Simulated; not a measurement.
# The cost of calculations on GaO3

GaO3 has 4 atoms, and is taken here with a charge of −1 and with spin multiplicity 3, which need not be its ground state. A run at the PBE0-D4/def2-TZVPD level (174 basis functions) needed 5.5 s, on 4 threads of an Arm Neoverse V2. Every run below took under a minute.

Neighbour distances: Ga–O 1.65 to 1.93 Å, O–O 1.37 Å. Single points, computed with an electronic-structure code. Settings: def2-TZVPD (174 functions); unrestricted; no search from other starts. Each run used 4 threads of an Arm Neoverse V2.
- PBE-D4 (started from an earlier run): 3.9 s; energy −2150.01203 hartree
- r²SCAN-D4 (started from an earlier run): 12 s; energy −2150.39455 hartree
- PBE0-D4: 5.5 s; energy −2150.01305 hartree

No ratio to PBE-D4 is drawn for r²SCAN-D4 or PBE0-D4, because of different settings or a start from an earlier run. The highest filled level lies above zero in at least one run, where the extra charge is then held only by the finite basis.

The PBE0-D4 run was launched with `dft run in.yaml --threads 4 --pin off --events-out ev --progress --plain --max-ram 3916MiB`.

Each time is the wall time of a single run on a shared host, where other jobs can slow it. The program was a development build of December 2026, and later builds may differ in speed. The results hold for the settings shown, and need not be converged.
